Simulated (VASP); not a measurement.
# LaPBr: results and run times by method

The system is a crystal of composition LaPBr. A run at the HSE06 level (6 atoms, 3×3×1 k mesh) took 5.6 min in VASP, with 1 MPI rank on an Intel Xeon Platinum 8488C (Sapphire Rapids).

Cell: 6 atoms, space group P4/nmm, edges of 4.104, 4.104 and 9.037 Å, angles of 90°, 25.36 Å³ per atom. Single points with forces and stress, computed with VASP 6.6.1. Settings: no spin polarisation.

| Method | Basis | k mesh | Gap (eV) | Pressure (GPa) | Largest force (eV/Å) | Wall time | Hardware | Notes |
| --- | --- | --- | --- | --- | --- | --- | --- | --- |
| PBE | PAW (Br, La, P), 500 eV | 8×8×4 | none | 28.8 | 10.935 | 3.5 min | 1 MPI rank, Intel Xeon (Emerald Rapids) |  |
| HSE06 | PAW (Br, La, P), 400 eV | 3×3×1 | none | 28.0 | 11.370 | 5.6 min | 1 MPI rank, Intel Xeon Platinum 8488C (Sapphire Rapids) | also fields on a grid |

No cost ratio is given, since the runs differ in hardware and settings. The forces show that the atoms are well away from equilibrium. The time of HSE06 includes a first step with PBE, which took 18 s.

Each step of the HSE06 run was launched with `mpirun -np 1 vasp_std > vasp.out`.

Times are wall-clock times, each measured once on a shared host, where other jobs can slow it. The 3×3×1 mesh is coarse, and a denser one would cost more. The results hold for the settings shown, and need not be converged.
